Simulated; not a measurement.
# CH3ClFGaO: results and run times by method

CH3ClFGaO (SMILES C[O][Ga]([F])[Cl]) has 8 atoms, and is taken here as neutral and with spin multiplicity 1. A run at the CCSD(T)/def2-TZVPP level (225 basis functions) finished in 3.0 min, on 4 threads of an Arm Neoverse V1. Every run below took under five minutes.

Neighbour distances include: Ga–Cl 2.10 Å, Ga–F 1.74 Å, Ga–O 1.75 Å, C–O 1.42 Å. Single points, run with an electronic-structure code. Hardware for each run: 4 threads of an Arm Neoverse V1.

| Method | Basis | Energy (hartree) | Correlation energy (hartree) | HOMO–LUMO gap (eV) | Dipole (D) | Wall time | Notes |
| --- | --- | --- | --- | --- | --- | --- | --- |
| LDA | def2-TZVPP (225 functions) | −2594.19718 | – | 4.36 | – | 1.4 s |  |
| revPBE-D4 | def2-TZVPP (225 functions) | −2599.97016 | – | 4.60 | – | 2.1 s |  |
| B97M-V | def2-TZVPP (225 functions) | −2599.70587 | – | 5.09 | – | 9.5 s |  |
| r²SCAN-D4 | def2-TZVPP (225 functions) | −2600.11547 | – | 5.15 | 1.54 | 5.5 s | also forces |
| HSE06-D4 | def2-TZVPP (225 functions) | −2599.61232 | – | 6.26 | – | 3.6 s |  |
| PBE0-D4 | def2-TZVPP (225 functions) | −2599.63018 | – | 7.04 | – | 3.4 s |  |
| r²SCAN0-D4 | def2-TZVPP (225 functions) | −2600.05619 | – | 7.46 | – | 6.0 s |  |
| PBE-QIDH | def2-TZVPP (225 functions) | −2599.18334 | – | – | – | 5.5 s | 17 frozen orbitals |
| MP2 | def2-QZVPP (420 functions) | −2598.34500 | −1.38688 | – | – | 24 s | 17 frozen orbitals |
| RPA@PBE | def2-TZVPP (225 functions) | −2598.46436 | −1.65328 | – | – | 9.1 s | 17 frozen orbitals |
| CCSD(T) | def2-TZVPP (225 functions) | −2598.02177 | −1.12737 | – | – | 3.0 min | 17 frozen orbitals |

With matching settings and hardware, PBE-QIDH/def2-TZVPP took about 4.1 times as long as LDA/def2-TZVPP, RPA@PBE/def2-TZVPP about 6.7 times and CCSD(T)/def2-TZVPP about 130 times. No ratio to LDA/def2-TZVPP is drawn for r²SCAN-D4/def2-TZVPP or MP2/def2-QZVPP, since the runs differ in settings.

The CCSD(T)/def2-TZVPP run was launched with `dft run in.yaml --threads 4 --pin off --events-out ev --progress --plain --max-ram 10444MiB`.

Times are wall-clock times, each measured once on a host shared with other jobs, which makes it rough. The times of the program are those of a development build of December 2026. Unless noted, its times include a search for a lower state from other starts. The results hold for the settings shown, and need not be converged.
